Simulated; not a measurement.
# How long does CCSDT(Q) take for As2?

As2 has 2 atoms, and is taken here with a charge of +1 and with spin multiplicity 6, which need not be its ground state. A run at the CCSDT(Q)/cc-pVTZ level (86 basis functions) took 43 s, on 1 thread of an Arm Neoverse V2. Every run below took under a minute.

Neighbour distances: As–As 2.44 Å. Single points, run with an electronic-structure code. Settings: unrestricted. Hardware for each run: 1 thread of an Arm Neoverse V2.

| Method | Basis | Energy (hartree) | Correlation energy (hartree) | Wall time | Notes |
| --- | --- | --- | --- | --- | --- |
| PBE | cc-pVTZ (86 functions) | −4470.72310 | – | 2.0 s |  |
| r²SCAN | cc-pVTZ (86 functions) | −4471.37377 | – | 6.0 s |  |
| HF | cc-pVTZ (86 functions) | −4468.16086 | – | 1.4 s |  |
| B3LYP | cc-pVTZ (86 functions) | −4471.47282 | – | 3.2 s |  |
| PBE0 | cc-pVTZ (86 functions) | −4470.85668 | – | 3.5 s |  |
| ωB97M-V | cc-pVTZ (86 functions) | −4471.15532 | – | 14 s |  |
| B2PLYP | cc-pVTZ (86 functions) | −4470.57688 | – | 4.2 s | 28 frozen orbitals |
| MP2 | STO-3G (36 functions) | −4418.36135 | −0.01201 | 1.4 s | 28 frozen orbitals; also forces |
| RPA@PBE | cc-pVTZ (86 functions) | −4468.42476 | −0.29266 | 2.7 s | 28 frozen orbitals |
| CCSD(T) | cc-pVTZ (86 functions) | −4468.33709 | −0.17623 | 2.7 s | 28 frozen orbitals |
| CCSDT(Q) | cc-pVTZ (86 functions) | −4468.33858 | −0.17772 | 43 s | 28 frozen orbitals |

No ratio to PBE/cc-pVTZ is drawn for the higher levels, because of different settings or searches for a lower state. CCSDT(Q)/cc-pVTZ lies 1.49 millihartree below CCSD(T)/cc-pVTZ.

The CCSDT(Q)/cc-pVTZ run was launched with `dft run in.yaml --threads 1 --pin off --events-out ev --progress --plain --max-ram 2393MiB`.

Each time is the wall time of a single run on a host shared with other jobs, which makes it rough. The program was a development build of December 2026, and later builds may differ in speed. Unless noted, its times include a search for a lower state from other starts. Results belong to these settings; their convergence is not shown here.
